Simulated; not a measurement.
# What PBE and r²SCAN cost for LaSi

The system is a crystal of composition LaSi. A run at the r²SCAN level (8 atoms, 10×10×10 k mesh) took 2.9 min, on 1 thread of an Intel Xeon Platinum 8259CL (Cascade Lake). Every run below took under ten minutes.

Starting cell: 8 atoms, space group I4_1/amd, edges of 11.765 Å, angles of 159.2°, 159.2° and 29.6°, 25.75 Å³ per atom. Relaxation of cell and atoms, computed with an electronic-structure code. Settings: plane waves to 420 eV with PAW; a 10×10×10 k mesh; no spin polarisation. PBE took 6.5 min on 1 thread of an Intel Xeon Platinum 8259CL (Cascade Lake). Result: relaxed volume 25.68 Å³/atom, no gap.

Another cell: 8 atoms, space group I4_1/amd, edges of 11.830 Å, angles of 159.4°, 159.4° and 29.3°, 25.68 Å³ per atom. Single point with forces and stress, computed with an electronic-structure code. Settings: plane waves to 500 eV with PAW; a 10×10×10 k mesh; no spin polarisation. r²SCAN took 2.9 min on 1 thread of an Intel Xeon Platinum 8259CL (Cascade Lake). Result: no gap, pressure 0.5 GPa, largest force 0.023 eV/Å.

The r²SCAN run was launched with `dft run input.yaml --threads 1 --pin off --max-ram 2560MiB --backend cpu --events-out ev --progress --plain --runs-dir out`.

Each time is the wall time of a single run on a shared host, where other jobs can slow it. The program was a development build of December 2026, and later builds may differ in speed. Results belong to these settings; their convergence is not shown here.
